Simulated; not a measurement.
# MoSe3: results and run times by method

The system is a crystal of composition MoSe3. A run at the r²SCAN level (4 atoms, 12×12×4 k mesh) needed 2.8 min, on 1 thread of an Arm Neoverse V1. Every run below took under five minutes.

Cell: 4 atoms, space group P-6m2, edges of 3.211, 3.211 and 11.143 Å, angles of 90°, 90° and 120°, 24.87 Å³ per atom. Single points with forces, stress and populations, run with an electronic-structure code. Settings: a 12×12×4 k mesh; spin-polarised. Each one ran with 1 thread of an Arm Neoverse V1.

| Method | Basis | Gap (eV) | Pressure (GPa) | Largest force (eV/Å) | Net moment (μB) | Wall time | Notes |
| --- | --- | --- | --- | --- | --- | --- | --- |
| PBE | PAW, 420 eV | none | 0.0 | 0.000 | 0.31 | 3.3 min | also bands on a path, DOS, Bader charges and fields on a grid |
| r²SCAN | PAW, 500 eV | none | −1.1 | 0.268 | 0.33 | 2.8 min |  |

No cost ratio is given, since the runs differ in settings.

The r²SCAN run was launched with `dft run input.yaml --threads 1 --pin off --max-ram 2560MiB --backend cpu --events-out ev --progress --plain --runs-dir out`.

Each time is the wall time of a single run on a shared host, where other jobs can slow it. The times of the program are those of a development build of December 2026. With spin, its times can include a search for a lower state. Some runs may not have reached the lowest state. Results belong to these settings; their convergence is not shown here.
